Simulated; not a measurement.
# How long does G₀W₀@PBE take for HgZnS2?

The system is a crystal of composition HgZnS2. A run at the G₀W₀@PBE level (4 atoms, 4×4×4 k mesh) finished in 17 min, on 2 threads of an Intel Xeon 6975P-C (Granite Rapids).

Cell: 4 atoms, space group R3m, edges of 6.997 Å, angles of 33°, 22.61 Å³ per atom. Single points, computed with an electronic-structure code. Settings: no spin polarisation.

| Method | Basis | k mesh | Gap (eV) | Pressure (GPa) | Largest force (eV/Å) | Wall time | Hardware | Notes |
| --- | --- | --- | --- | --- | --- | --- | --- | --- |
| PBE | PAW, 420 eV | 6×6×6 | 0.41 | 2.0 | 0.030 | 4.3 s | 4 threads, Intel Xeon at 2.5 GHz (Skylake/Cascade Lake) | also forces and stress |
| r²SCAN | PAW, 500 eV | 6×6×6 | 0.78 | 0.0 | 0.005 | 12 s | 2 threads, Arm Neoverse V1 | also forces and stress |
| HSE06 | PAW, 420 eV | 4×4×4 | 1.41 | 0.6 | 0.195 | 70 s | 4 threads, Intel Xeon at 2.5 GHz (Skylake/Cascade Lake) | also forces and stress |
| HSE06 | PAW, 420 eV | 6×6×6 | 1.39 | 0.5 | 0.215 | 2.7 min | 4 threads, Arm Neoverse V2 | also forces, stress and bands on a path |
| G₀W₀@HSE06 | PAW, 420 eV | 4×4×4 | 1.59 | – | – | 6.1 min | 2 threads, Intel Xeon 6975P-C (Granite Rapids) | 340 empty bands; screening to 140 eV; contour deformation |
| G₀W₀@LDA | PAW, 420 eV | 4×4×4 | 0.82 | – | – | 4.3 min | 2 threads, Intel Xeon 6975P-C (Granite Rapids) | 340 empty bands; screening to 140 eV; contour deformation |
| G₀W₀@PBE | PAW, 420 eV | 4×4×4 | 0.89 | – | – | 17 min | 2 threads, Intel Xeon 6975P-C (Granite Rapids) | 624 empty bands; screening to 210 eV; contour deformation |

No ratio to PBE is drawn for the higher levels, since the runs differ in hardware or settings. The gap is 0.98 eV wider with HSE06 (6×6×6 mesh) than with PBE. The 1.59 eV of G₀W₀@HSE06 is a quasiparticle gap; its starting point has 1.41 eV.

Starting cell: 4 atoms, space group R3m, edges of 7.057 Å, angles of 33.2°, 23.46 Å³ per atom. Relaxations at fixed volume, computed with an electronic-structure code. Settings: an 8×8×8 k mesh; no spin polarisation. Each run used 4 threads of an Arm Neoverse V1.

| Method | Basis | Gap (eV) | Wall time |
| --- | --- | --- | --- |
| PBE-D3(BJ)-ATM | PAW, 420 eV | 0.34 | 12 s |
| r²SCAN-D4 | PAW, 500 eV | 0.71 | 41 s |

No cost ratio is given, since the runs differ in settings.

The G₀W₀@PBE run was launched with `dft run input.yaml --threads 2 --pin off --max-ram 3686MiB --backend cpu --events-out ev --progress --plain --runs-dir out`.

Each time is the wall time of a single run on a host shared with other jobs, which makes it rough. The times of the program are those of a development build of December 2026. Gaps are read on the k mesh, which can miss the band edges. The results hold for the settings shown, and need not be converged.
